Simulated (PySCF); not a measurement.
# Timings for C5H5Cl2Eu: BLYP and TPSS

C5H5Cl2Eu has 13 atoms, and is taken here as neutral and with spin multiplicity 1. A run at the TPSS level (164 basis functions) finished in 39 s in PySCF, on 4 threads of an Intel Xeon at 2.5 GHz (Skylake/Cascade Lake), building on an earlier run. Every run below took under a minute.

Neighbour distances: Eu–Cl 2.53 Å, Eu–C 2.67 to 2.69 Å, C–C 1.41 to 1.42 Å, C–H 1.09 Å. Single points with forces, computed with PySCF 2.14.0. Settings: Eu lcecp-1-SVP with ECP52, C def2-SVP, H def2-SVP, Cl def2-SVP (164 functions); density fitting; 6 f electrons in the core, outside the multiplicity; started from an earlier run. Each run used 4 threads of an Intel Xeon at 2.5 GHz (Skylake/Cascade Lake).
- BLYP: 28 s; energy −1148.89715 hartree, HOMO–LUMO gap 3.12 eV, dipole 3.13 D
- TPSS: 39 s; energy −1149.13579 hartree, HOMO–LUMO gap 3.58 eV, dipole 3.36 D

No cost ratio is given, because of a start from an earlier run.

The TPSS run was launched with `OMP_NUM_THREADS=4 python run.py`.

Each time is the wall time of a single run on a shared host, where other jobs can slow it. The results hold for the settings shown, and need not be converged.
